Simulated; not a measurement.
# Timings for VSe2: PBE, CCSD(T) and more

VSe2 has 3 atoms, and is taken here as neutral and with spin multiplicity 4, which need not be its ground state. A run at the CCSD(T)/def2-SVP level (95 basis functions) finished in 1.8 min, on 2 threads of an AMD EPYC 7R43 (Zen 3), building on an earlier run. Every run below took under five minutes.

Neighbour distances: V–Se 2.23 Å. Single points, computed with an electronic-structure code. Settings: unrestricted; no search from other starts; started from an earlier run. Hardware for each run: 2 threads of an AMD EPYC 7R43 (Zen 3).

| Method | Basis | Energy (hartree) | Correlation energy (hartree) | Wall time | Notes |
| --- | --- | --- | --- | --- | --- |
| PBE-D4 | def2-TZVP (141 functions) | −5746.20277 | – | 18 s |  |
| revPBE-D4 | def2-TZVP (141 functions) | −5746.65402 | – | 21 s |  |
| r²SCAN-D4 | def2-TZVP (141 functions) | −5747.08512 | – | 49 s |  |
| B3LYP-D4 | def2-TZVP (141 functions) | −5747.21492 | – | 27 s |  |
| HSE06-D4 | def2-TZVP (141 functions) | −5746.34281 | – | 27 s |  |
| PBE0-D4 | def2-TZVP (141 functions) | −5746.34358 | – | 33 s |  |
| B2PLYP | def2-TZVP (141 functions) | −5746.17270 | – | 47 s | 23 frozen orbitals |
| MP2 | def2-TZVP (141 functions) | −5743.41219 | −0.80445 | 49 s | 23 frozen orbitals |
| RPA@PBE | def2-TZVP (141 functions) | −5743.84982 | −1.40767 | 15 s | 23 frozen orbitals |
| CCSD(T) | def2-SVP (95 functions) | −5742.61201 | −0.72323 | 1.8 min | 23 frozen orbitals |

No ratio to PBE-D4/def2-TZVP is drawn for the higher levels, because of different settings or a start from an earlier run. ⟨S²⟩ of the unrestricted determinant reaches 4.59, against 3.75 for a pure spin state. The T1 diagnostic reaches 0.066, so coupled cluster is less dependable here than usual.

The CCSD(T)/def2-SVP run was launched with `dft run in.yaml --threads 2 --pin off --events-out ev --progress --plain --max-ram 4352MiB`.

Times are wall-clock times, each measured once on a host shared with other jobs, which makes it rough. The times of the program are those of a development build of December 2026. Results belong to these settings; their convergence is not shown here.
